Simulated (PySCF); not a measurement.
# What PBE and B3LYP cost for C4H7NSi

C4H7NSi (SMILES C=C(C)[SiH2]C#N) has 13 atoms, and is taken here as neutral and with spin multiplicity 1. An NMR calculation at the B3LYP/pcSseg-1 level (144 basis functions) finished in 20 s in PySCF, on 1 thread of an Arm Neoverse V1.

Neighbour distances include: Si–C 1.87 Å, C–N 1.16 Å, C–C 1.34 to 1.50 Å, Si–H 1.49 Å. NMR calculations, run with PySCF 2.14.0 (with in-house routines). Settings: pcSseg-1 (144 functions); density fitting.

| Method | Mean C shielding (ppm) | Mean H shielding (ppm) | HOMO–LUMO gap (eV) | Wall time | Hardware |
| --- | --- | --- | --- | --- | --- |
| KT2 | 82.7 | 27.30 | 5.16 | 22 s | 1 thread, Arm Neoverse V1 |
| PBE | 72.7 | 27.26 | 5.14 | 24 s | 1 thread, Arm Neoverse V1 |
| B3LYP | 70.3 | 27.54 | 6.81 | 20 s | 1 thread, Arm Neoverse V1 |
| PBE0 | 75.1 | 27.35 | 7.24 | 11 s | 1 thread, Arm Neoverse V2 |

On like hardware and at like settings, B3LYP took about 0.81 times as long as PBE. A ratio under one can come from fewer iterations or a quieter host. No ratio to PBE is drawn for PBE0, since the runs differ in hardware.

Times are wall-clock times, each measured once on a host shared with other jobs, which makes it rough. The results hold for the settings shown, and need not be converged.
